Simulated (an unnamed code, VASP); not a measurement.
# Ba4Sr4Ti8O24: results and run times by method

The system is an interface cell of composition Ba4Sr4Ti8O24. A run at the HSE06 level (40 atoms, 4×4×1 k mesh) needed 32 s in the unnamed code, on one NVIDIA GB300 GPU and 8 threads of an Arm Neoverse V2.

Cell: 40 atoms, edges of 3.970, 3.970 and 31.257 Å, angles of 90°. Single point with forces, populations and analysis of states, computed with the unnamed code. Settings: plane waves to 420 eV with PAW; a 4×4×1 k mesh; no spin polarisation. HSE06 took 32 s on one NVIDIA GB300 GPU and 8 threads of an Arm Neoverse V2. Result: gap 3.17 eV, largest force 0.087 eV/Å.

Another structure of this composition: 40 atoms, edges of 3.978, 3.978 and 31.850 Å, angles of 90°. Single point with forces and stress, run with VASP 6.6.1. Settings: plane waves to 520 eV with PAW (Ba_sv, O, Sr_sv, Ti_sv); an 8×8×1 k mesh; no spin polarisation; PBE. Result: gap 1.74 eV, largest force 0.037 eV/Å.

The HSE06 run was launched with `dft run in.yaml --threads 8 --pin off --max-ram 118750MiB --runs-dir r --events-out ev --progress --plain --backend cuda --devices 0,`.

Each time is the wall time of a single run on a host shared with other jobs, which makes it rough. Other jobs may have used the GPU too. The unnamed code was a development build of December 2026, and later builds may differ in speed. Gaps lie between the cell's highest filled and lowest empty level on the k mesh. The results hold for the settings shown, and need not be converged.
